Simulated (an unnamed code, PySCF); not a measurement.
How long does ωB97X take for C4H5Cl2F?

C4H5Cl2F (SMILES FC1CC1C(Cl)Cl) has 12 atoms, and is taken here as neutral and with spin multiplicity 1. An NMR calculation at the ωB97X/aug-pcSseg-1 level (241 basis functions) finished in 89 s in PySCF, on 1 thread of an Arm Neoverse N1.

Neighbour distances: C–Cl 1.78 Å, C–F 1.36 Å, C–C 1.49 to 1.51 Å, C–H 1.08 to 1.09 Å. Single points, computed with the unnamed code. Each one ran with 4 threads of an Arm Neoverse V1.

Method     Basis                     Energy (hartree)  Notes
r²SCAN-D4  def2-SVP (131 functions)  −1174.96437       no search from other starts
HF         STO-3G (48 functions)     −1159.68778

Neighbour distances: C–Cl 1.78 Å, C–F 1.36 Å, C–C 1.49 to 1.51 Å, C–H 1.08 to 1.09 Å. NMR calculation with field gradients, computed with PySCF 2.14.0 (with in-house routines). Settings: aug-pcSseg-1 (241 functions); density fitting; continuum solvent, benzene. ωB97X took 89 s on 1 thread of an Arm Neoverse N1. Result: mean C shielding 135.8 ppm, mean H shielding 28.88 ppm, HOMO–LUMO gap 12.01 eV.

The r²SCAN-D4/def2-SVP run was launched with:
    dft run input.yaml --threads 4 --pin off --max-ram 7830MiB --events-out events.jsonl --progress --plain --runs-dir runs

Times are wall-clock times, each measured once on a shared host, where other jobs can slow it. Results belong to these settings; their convergence is not shown here.
